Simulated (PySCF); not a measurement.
# The cost of calculations on C6H9NO

C6H9NO (SMILES O=CNC1CC2CC21) has 17 atoms, and is taken here as neutral and with spin multiplicity 1. A TDDFT calculation at the PBE0/def2-SVPD level (235 basis functions) took 35 s in PySCF, on 1 thread of an AMD EPYC 7B13 (Zen 3). Every run below took under a minute.

Neighbour distances include: C–O 1.20 Å, C–N 1.35 to 1.44 Å, C–C 1.49 to 1.55 Å, N–H 1.01 Å. TDDFT calculations with polarisability, computed with PySCF 2.14.0 (with in-house routines). Settings: density fitting. Hardware for each run: 1 thread of an AMD EPYC 7B13 (Zen 3).

| Method | Basis | Lowest singlet excitation (eV) | HOMO–LUMO gap (eV) | Wall time | Notes |
| --- | --- | --- | --- | --- | --- |
| OPBE | 6-311G** (198 functions) | 5.73 | 5.53 | 41 s | 3 singlets and 5 triplets |
| PBE0 | def2-SVPD (235 functions) | 5.79 | 7.94 | 35 s | 6 singlets and 2 triplets |

No ratio is drawn from the two times, since the runs differ in settings.

Times are wall-clock times, each measured once on a shared host, where other jobs can slow it. The results hold for the settings shown, and need not be converged.
